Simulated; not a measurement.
# Timings for HfN2: PBE, CCSDT(Q) and more

HfN2 has 3 atoms, and is taken here as neutral and with spin multiplicity 5, which need not be its ground state. A run at the CCSDT(Q)/def2-SVP level (60 basis functions) finished in 21 s, on one NVIDIA H100 GPU and 2 threads of an AMD EPYC 7R13 (Zen 3). Every run below took under a minute.

Neighbour distances: Hf–N 1.96 Å. Single points, run with an electronic-structure code. Settings: def2-SVP (60 functions); unrestricted; core potential.

| Method | Energy (hartree) | Correlation energy (hartree) | Dipole (D) | Wall time | Hardware | Notes |
| --- | --- | --- | --- | --- | --- | --- |
| PBE | −157.08852 | – | – | 19 s | 1 thread, AMD EPYC 7R13 (Zen 3) |  |
| r²SCAN | −157.14704 | – | 5.27 | 40 s | 1 thread, AMD EPYC 7R13 (Zen 3) | also forces |
| HF | −156.08665 | – | – | 6.0 s | 1 thread, AMD EPYC 7R13 (Zen 3) |  |
| B3LYP | −157.19743 | – | – | 4.5 s | 1 thread, AMD EPYC 7R13 (Zen 3) |  |
| HSE06 | −157.03153 | – | – | 5.5 s | 1 thread, AMD EPYC 7R13 (Zen 3) |  |
| PBE0 | −157.03681 | – | 5.45 | 4.8 s | 1 thread, AMD EPYC 7R13 (Zen 3) | also forces |
| B2PLYP | −156.89795 | – | – | 7.5 s | 1 thread, AMD EPYC 7R13 (Zen 3) | 6 frozen orbitals |
| RPA@PBE | −156.61001 | −0.59488 | – | 17 s | 1 thread, AMD EPYC 7R13 (Zen 3) | 6 frozen orbitals |
| CCSDT(Q) | −156.45072 | −0.36406 | – | 21 s | 1 × NVIDIA H100 + 2 threads, AMD EPYC 7R13 (Zen 3) | 6 frozen orbitals |

No ratio to PBE is drawn for the higher levels, because of different hardware or settings or searches for a lower state. ⟨S²⟩ of the unrestricted determinant reaches 6.39, against 6.00 for a pure spin state. The T1 diagnostic reaches 0.076, so coupled cluster is less dependable here than usual.

The CCSDT(Q) run was launched with `dft run in.yaml --threads 2 --pin off --events-out ev --progress --plain --max-ram 16896MiB --backend cuda --devices 0, --max-vram 18GiB`.

Times are wall-clock times, each measured once on a shared host, where other jobs can slow it. Other jobs may have used the GPU too. The program was a development build of December 2026, and later builds may differ in speed. Unless noted, its times include a search for a lower state from other starts. The results hold for the settings shown, and need not be converged.
